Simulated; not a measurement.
# Timings for CClFI: PBE, CCSD(T) and more

CClFI has 4 atoms, and is taken here with a charge of +1 and with spin multiplicity 1. A run at the CCSD(T)/def2-TZVPP level (154 basis functions) finished in 90 s, on 2 threads of an Arm Neoverse V1. Every run below took under five minutes.

Neighbour distances: I–F 2.33 Å, C–Cl 1.62 Å, C–F 1.33 Å. Single points, computed with an electronic-structure code. Settings: def2-TZVPP (154 functions); core potential. Each run used 2 threads of an Arm Neoverse V1.
- PBE-D4: 2.8 s; energy −895.11141 hartree
- r²SCAN-D4: 4.9 s; energy −895.45330 hartree
- B3LYP-D4: 2.9 s; energy −895.54305 hartree
- PBE0-D4: 2.8 s; energy −895.14468 hartree, HOMO–LUMO gap 2.29 eV
- ωB97M-V: 10 s; energy −895.34596 hartree
- CCSD(T) (11 frozen orbitals): 90 s; energy −894.12975 hartree, correlation energy −1.09700 hartree

On like hardware and at like settings, r²SCAN-D4 took about 1.8 times as long as PBE-D4, ωB97M-V about 3.6 times and CCSD(T) about 33 times.

The CCSD(T) run was launched with `dft run in.yaml --threads 2 --pin off --events-out ev --progress --plain --max-ram 4352MiB`.

Times are wall-clock times, each measured once on a shared host, where other jobs can slow it. The times of the program are those of a development build of December 2026. Unless noted, its times include a search for a lower state from other starts. The results hold for the settings shown, and need not be converged.
